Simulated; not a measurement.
# C6H9ClO at 3 levels of theory: results, times and hardware

C6H9ClO (SMILES C=CC1COCC1Cl) has 17 atoms, and is taken here as neutral and with spin multiplicity 1. A run at the CCSD(T)/def2-SVP level (161 basis functions) finished in 2.6 min, on 2 threads of an Intel Xeon at 2.5 GHz (Skylake/Cascade Lake). Every run below took under five minutes.

Neighbour distances: C–Cl 1.82 Å, C–O 1.42 Å, C–C 1.34 to 1.54 Å, C–H 1.09 to 1.11 Å. Single points, run with an electronic-structure code. Each run used 2 threads of an Intel Xeon at 2.5 GHz (Skylake/Cascade Lake).
- MP2 (def2-TZVPP, 385 functions; 12 frozen orbitals): 61 s; energy −768.31863 hartree, correlation energy −1.41729 hartree
- CCSD(T) (def2-SVP, 161 functions; 12 frozen orbitals): 2.6 min; energy −767.64622 hartree, correlation energy −1.24811 hartree

No ratio is drawn from the two times, since the runs differ in settings.

Another geometry was used too. Neighbour distances: C–Cl 1.78 Å, C–O 1.41 Å, C–C 1.32 to 1.54 Å, C–H 1.08 to 1.10 Å. Single point, run with an electronic-structure code. Settings: def2-SVP (161 functions); no search from other starts. r²SCAN-D4 took 2.3 s on 2 threads of an Intel Xeon 6975P-C (Granite Rapids). Result: energy −768.85763 hartree, HOMO–LUMO gap 5.59 eV.

The CCSD(T)/def2-SVP run was launched with `dft run input.yaml --threads 2 --pin off --max-ram 5220MiB --events-out events.jsonl --progress --plain --runs-dir runs`.

Each time is the wall time of a single run on a host shared with other jobs, which makes it rough. The program was a development build of December 2026, and later builds may differ in speed. Unless noted, its times include a search for a lower state from other starts. Results belong to these settings; their convergence is not shown here.
